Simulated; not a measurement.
# The cost of calculations on C5H6Ge

C5H6Ge (SMILES C#CC#C[CH2][GeH3]) has 12 atoms, and is taken here as neutral and with spin multiplicity 1. A run at the CCSD(T)/def2-SVP level (132 basis functions) finished in 12 s, on 2 threads of an Intel Xeon 6975P-C (Granite Rapids). Every run below took under a minute.

Neighbour distances: Ge–C 1.99 Å, C–C 1.22 to 1.44 Å, Ge–H 1.53 to 1.54 Å, C–H 1.07 to 1.10 Å. Single points, computed with an electronic-structure code. Hardware for each run: 2 threads of an Intel Xeon 6975P-C (Granite Rapids).
- PBE0 (def2-SVPD, 186 functions; also forces): 4.5 s; energy −2270.10764 hartree, HOMO–LUMO gap 6.19 eV, dipole 1.36 D
- MP2 (def2-TZVPP, 287 functions; 14 frozen orbitals): 6.9 s; energy −2269.17214 hartree, correlation energy −1.03702 hartree
- CCSD(T) (def2-SVP, 132 functions; 14 frozen orbitals): 12 s; energy −2268.60753 hartree, correlation energy −0.94908 hartree

No ratio to PBE0/def2-SVPD is drawn for MP2/def2-TZVPP or CCSD(T)/def2-SVP, since the runs differ in settings.

Another geometry was used too. Neighbour distances: Ge–C 1.99 Å, C–C 1.20 to 1.44 Å, Ge–H 1.49 to 1.50 Å, C–H 1.05 to 1.09 Å. Single point, computed with an electronic-structure code. Settings: def2-SVP (132 functions); no search from other starts. r²SCAN-D4 took 1.2 s on 2 threads of an Intel Xeon 6975P-C (Granite Rapids). Result: energy −2270.47417 hartree, HOMO–LUMO gap 4.90 eV.

The CCSD(T)/def2-SVP run was launched with `dft run input.yaml --threads 2 --pin off --max-ram 5220MiB --events-out events.jsonl --progress --plain --runs-dir runs`.

Each time is the wall time of a single run on a shared host, where other jobs can slow it. The program was a development build of December 2026, and later builds may differ in speed. Unless noted, its times include a search for a lower state from other starts. The results hold for the settings shown, and need not be converged.
